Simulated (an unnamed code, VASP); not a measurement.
# How long does G₀W₀@PBE take for CdTe?

The system is a crystal of composition CdTe. A run at the G₀W₀@PBE level (4 atoms, 6×6×2 k mesh) took 35 s in the unnamed code, on one NVIDIA H100 GPU and 2 threads of an AMD EPYC 7R13 (Zen 3).

Cell: 4 atoms, space group P6_3mc, edges of 4.634, 4.634 and 7.596 Å, angles of 90°, 90° and 120°, 35.32 Å³ per atom. Single points, computed with the unnamed code. Settings: no spin polarisation.

| Method | Basis | k mesh | Gap (eV) | Pressure (GPa) | Wall time | Hardware | Notes |
| --- | --- | --- | --- | --- | --- | --- | --- |
| PBE | PAW, 420 eV | 6×6×2 | 0.70 | 1.0 | 3.3 s | 4 threads, Arm Neoverse N1 | also forces and stress |
| r²SCAN | PAW, 500 eV | 6×6×4 | 1.21 | 0.0 | 8.7 s | 2 threads, Arm Neoverse V2 | also forces and stress |
| HSE06 | PAW, 420 eV | 6×6×2 | 1.55 | 0.0 | 71 s | 4 threads, Arm Neoverse N1 | also forces and stress |
| PBE0 | PAW, 420 eV | 6×6×2 | 2.14 | −0.1 | 5.2 min | 2 threads, Arm Neoverse N1 | also forces, stress and bands on a path |
| G₀W₀@PBE | PAW, 420 eV | 6×6×2 | 1.30 | – | 35 s | 1 × NVIDIA H100 + 2 threads, AMD EPYC 7R13 (Zen 3) | 589 empty bands; screening to 150 eV; contour deformation |
| G₀W₀@r²SCAN | PAW, 500 eV | 6×6×2 | 1.65 | – | 17 min | 2 threads, Intel Xeon 6975P-C (Granite Rapids) | 531 empty bands; screening to 140 eV; contour deformation |

At the same numerical settings on the same kind of machine, HSE06 took about 21 times as long as PBE. No ratio to PBE is drawn for the other higher levels, since the runs differ in hardware and settings. The gap is 0.85 eV wider with HSE06 than with PBE. The 1.30 eV of G₀W₀@PBE is a quasiparticle gap; its starting point has 0.70 eV.

Starting cell: 4 atoms, space group P6_3mc, edges of 4.633, 4.633 and 7.602 Å, angles of 90°, 90° and 120°, 35.33 Å³ per atom. Relaxations of cell and atoms, computed with VASP 6.6.1. Settings: no spin polarisation.

| Method | Basis | k mesh | Relaxed volume (Å³/atom) | Gap (eV) | Hardware |
| --- | --- | --- | --- | --- | --- |
| LDA | PAW (Cd, Te), 350 eV | 9×9×4 | 32.83 | 0.70 | 1 MPI rank, Intel Xeon Platinum 8259CL (Cascade Lake) |
| r²SCAN+rVV10 | PAW (Cd, Te), 600 eV | 9×9×4 | 34.79 | 1.21 | 1 MPI rank, Intel Xeon Platinum 8559C (Emerald Rapids) |
| PBE0 | PAW (Cd, Te), 500 eV | 4×4×2 | 35.26 | 2.16 | 1 MPI rank, AMD EPYC 9R14 (Zen 4) |

Each step of the PBE0 (VASP) run was launched with `mpirun -np 1 vasp_std > vasp.out`.

Times are wall-clock times, each measured once on a shared host, where other jobs can slow it. Other jobs may have used the GPU too. The unnamed code was a development build of December 2026, and later builds may differ in speed. Gaps are read on the k mesh, which can miss the band edges. Results belong to these settings; their convergence is not shown here.
